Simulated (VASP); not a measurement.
# The cost of calculations on TlBF4

The system is a periodic cell of composition TlBF4. A run at the r²SCAN level (24 atoms, 3×5×4 k mesh) needed 4.7 min in VASP, on one NVIDIA H100 GPU and 4 MPI ranks on an AMD EPYC 7R13 (Zen 3).

Cell: 24 atoms, space group Pnma, edges of 9.073, 5.539 and 7.253 Å, angles of 90°, 15.19 Å³ per atom. Single points with forces, stress and field gradients, computed with VASP 6.6.1. Settings: a 3×5×4 k mesh; no spin polarisation.
- PBEsol (plane waves to 520 eV with PAW (B, F, Tl_d)): 18 min with 1 MPI rank on an Intel Xeon Platinum 8559C (Emerald Rapids); gap 5.66 eV, pressure 0.7 GPa, largest force 0.193 eV/Å
- r²SCAN (plane waves to 580 eV with PAW (B, F, Tl_d)): 4.7 min on one NVIDIA H100 GPU and 4 MPI ranks on an AMD EPYC 7R13 (Zen 3); gap 6.17 eV, pressure 0.0 GPa, largest force 0.023 eV/Å

No ratio is drawn from the two times, since the runs differ in hardware and settings. The time of r²SCAN includes a first step with PBE, which took 2.2 min. A busy host probably lengthened the run of r²SCAN.

Each step of the r²SCAN run was launched with `mpirun -np 4 vasp_std > vasp.out`.

Times are wall-clock times, each measured once on a shared host, where other jobs can slow it. Other jobs may have used the GPU too. Gaps are read on the k mesh, which can miss the band edges. Results belong to these settings; their convergence is not shown here.
